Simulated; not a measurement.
# Si3H5F: results and run times by method

Si3H5F (SMILES F[SiH2][Si][SiH3]) has 9 atoms, and is taken here as neutral and with spin multiplicity 3, which need not be its ground state. A run at the r²SCAN-D4/def2-SVP level (93 basis functions) finished in 8.7 s, on 1 thread of an Intel Xeon at 2.5 GHz (Skylake/Cascade Lake). Every run below took under ten seconds.

Neighbour distances: Si–Si 2.28 to 2.29 Å, Si–F 1.63 Å, Si–H 1.47 Å. Single points, run with an electronic-structure code. Settings: unrestricted. Each run used 1 thread of an Intel Xeon at 2.5 GHz (Skylake/Cascade Lake).
- r²SCAN-D4 (def2-SVP, 93 functions; no search from other starts): 8.7 s; energy −970.81529 hartree
- HF (STO-3G, 37 functions): 0.89 s; energy −957.70259 hartree

No cost ratio is given, since the runs differ in settings.

The r²SCAN-D4/def2-SVP run was launched with `dft run input.yaml --threads 1 --pin off --max-ram 2610MiB --events-out events.jsonl --progress --plain --runs-dir runs`.

Each time is the wall time of a single run on a shared host, where other jobs can slow it. The times of the program are those of a development build of December 2026. Unless noted, its times include a search for a lower state from other starts. Results belong to these settings; their convergence is not shown here.
